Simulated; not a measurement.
# What PBE and MP2 cost for Ba2Se2

Ba2Se2 has 4 atoms, and is taken here as neutral and with spin multiplicity 5, which need not be its ground state. A run at the MP2/def2-TZVP level (176 basis functions) took 7.0 s, on 4 threads of an Arm Neoverse V1, building on an earlier run. Every run below took under a minute.

Neighbour distances: Ba–Se 3.15 Å, Se–Se 2.93 Å. Single points, computed with an electronic-structure code. Settings: def2-TZVP (176 functions); unrestricted; no search from other starts; core potential; started from an earlier run. Each run used 4 threads of an Arm Neoverse V1.
- PBE-D4: 5.5 s; energy −4853.48315 hartree
- r²SCAN-D4: 15 s; energy −4854.15970 hartree
- CAM-B3LYP-D4: 22 s; energy −4854.32402 hartree
- PBE0-D4: 8.0 s; energy −4853.58964 hartree
- r²SCANh-D4: 18 s; energy −4854.13090 hartree
- MP2 (18 frozen orbitals): 7.0 s; energy −4850.84473 hartree, correlation energy −0.81066 hartree

No ratio to PBE-D4 is drawn for the higher levels, because of a start from an earlier run.

The MP2 run was launched with `dft run in.yaml --threads 4 --pin off --events-out ev --progress --plain --max-ram 4787MiB`.

Times are wall-clock times, each measured once on a shared host, where other jobs can slow it. The times of the program are those of a development build of December 2026. The results hold for the settings shown, and need not be converged.
